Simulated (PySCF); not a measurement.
# What PBE and B3LYP cost for Si3H8SeO

Si3H8SeO (SMILES [SiH3]O[SiH]([SiH3])[SeH]) has 13 atoms, and is taken here as neutral and with spin multiplicity 1. An NMR calculation at the B3LYP/pcSseg-1 level (170 basis functions) took 21 s in PySCF, on 1 thread of an Arm Neoverse V1.

Neighbour distances include: Si–Se 2.29 Å, Si–Si 2.34 Å, Si–O 1.66 to 1.67 Å, Se–H 1.47 Å. NMR calculations, run with PySCF 2.14.0 (with in-house routines). Settings: pcSseg-1 (170 functions); density fitting. Each run used 1 thread of an Arm Neoverse V1.
- BLYP: 26 s; mean H shielding 27.30 ppm, HOMO–LUMO gap 4.97 eV
- PBE: 26 s; mean H shielding 26.98 ppm, HOMO–LUMO gap 4.98 eV
- B3LYP: 21 s; mean H shielding 27.40 ppm, HOMO–LUMO gap 6.54 eV
- PBE0: 22 s; mean H shielding 27.17 ppm, HOMO–LUMO gap 6.95 eV
- mPW1PW91: 22 s; mean H shielding 27.26 ppm, HOMO–LUMO gap 7.00 eV

With matching settings and hardware, B3LYP took about 0.79 times as long as PBE. A ratio under one can come from fewer iterations or a quieter host. No ratio to PBE is drawn for PBE0 or mPW1PW91, because of possibly different loads on the hosts.

Times are wall-clock times, each measured once on a host shared with other jobs, which makes it rough. Results belong to these settings; their convergence is not shown here.
